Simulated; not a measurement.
Timings for CBCu: HF and r²SCAN

CBCu (SMILES B#[C][Cu]) has 3 atoms, and is taken here as neutral and with spin multiplicity 1. A run at the r²SCAN-D4/def2-SVP level (59 basis functions) took 16 s, on 1 thread of an Intel Xeon at 2.5 GHz (Skylake/Cascade Lake). Every run below took under a minute.

Neighbour distances: Cu–C 1.88 Å, B–C 1.30 Å. Single points, run with an electronic-structure code. Each run used 1 thread of an Intel Xeon at 2.5 GHz (Skylake/Cascade Lake).

Method     Basis                    Energy (hartree)  Wall time  Notes
r²SCAN-D4  def2-SVP (59 functions)  −1702.85008       16 s       no search from other starts
HF         STO-3G (28 functions)    −1681.79195       11 s

No cost ratio is given, since the runs differ in settings. A busy host probably lengthened the run of HF/STO-3G.

The r²SCAN-D4/def2-SVP run was launched with:
    dft run input.yaml --threads 1 --pin off --max-ram 2610MiB --events-out events.jsonl --progress --plain --runs-dir runs

Each time is the wall time of a single run on a shared host, where other jobs can slow it. The times of the program are those of a development build of December 2026. Unless noted, its times include a search for a lower state from other starts. Results belong to these settings; their convergence is not shown here.
